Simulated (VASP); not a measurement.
# What PBE and r²SCAN cost for WCr

The system is a crystal of composition WCr. A run at the r²SCAN level (2 atoms, 12×12×7 k mesh) took 7.3 min in VASP, with 1 MPI rank on an AMD EPYC (Zen 5).

Cell: 2 atoms, space group Cmmm, edges of 2.672, 2.672 and 4.218 Å, angles of 90°, 90° and 110.2°, 14.13 Å³ per atom. Single points with forces and stress, computed with VASP 6.6.1.
- PBE (plane waves to 500 eV with PAW (Cr_pv, W_sv); 6×6×4 mesh; no spin polarisation): 12 s with 1 MPI rank on an AMD EPYC 9R14 (Zen 4); no gap, pressure −1.4 GPa
- r²SCAN (plane waves to 550 eV with PAW (Cr_pv, W_sv); 12×12×7 mesh; spin-polarised; also populations): 7.3 min with 1 MPI rank on an AMD EPYC (Zen 5); no gap, pressure −4.7 GPa

No ratio is drawn from the two times, since the runs differ in hardware and settings. The time of r²SCAN includes a first step with PBE, which took 93 s.

Each step of the r²SCAN run was launched with `mpirun -np 1 vasp_std > vasp.out`.

Times are wall-clock times, each measured once on a host shared with other jobs, which makes it rough. Some runs may not have reached the lowest state. The results hold for the settings shown, and need not be converged.
